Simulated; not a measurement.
# Timings for C5H3ClFP: r²SCAN, CCSD(T) and more

C5H3ClFP (SMILES Fc1cccpc1Cl) has 11 atoms, and is taken here as neutral and with spin multiplicity 1. A run at the CCSD(T)/def2-SVP level (135 basis functions) needed 38 s, on 2 threads of an Arm Neoverse V2. Every run below took under a minute.

Neighbour distances include: C–Cl 1.75 Å, C–P 1.74 to 1.76 Å, C–F 1.34 Å, C–C 1.39 to 1.40 Å. Single points, computed with an electronic-structure code. Hardware for each run: 2 threads of an Arm Neoverse V2.

| Method | Basis | Energy (hartree) | Correlation energy (hartree) | Wall time | Notes |
| --- | --- | --- | --- | --- | --- |
| MP2 | def2-TZVPP (312 functions) | −1092.22676 | −1.36111 | 17 s | 16 frozen orbitals |
| CCSD(T) | def2-SVP (135 functions) | −1091.41533 | −1.16343 | 38 s | 16 frozen orbitals |

No cost ratio is given, since the runs differ in settings.

Another geometry was used too. Neighbour distances include: C–Cl 1.73 Å, C–P 1.73 to 1.74 Å, C–F 1.35 Å, C–C 1.38 Å. Single point, computed with an electronic-structure code. Settings: def2-SVP (135 functions); no search from other starts. r²SCAN-D4 took 3.9 s on 2 threads of an Arm Neoverse V2. Result: energy −1093.04118 hartree, HOMO–LUMO gap 3.93 eV.

The CCSD(T)/def2-SVP run was launched with `dft run input.yaml --threads 2 --pin off --max-ram 5220MiB --events-out events.jsonl --progress --plain --runs-dir runs`.

Times are wall-clock times, each measured once on a shared host, where other jobs can slow it. The times of the program are those of a development build of December 2026. Unless noted, its times include a search for a lower state from other starts. Results belong to these settings; their convergence is not shown here.
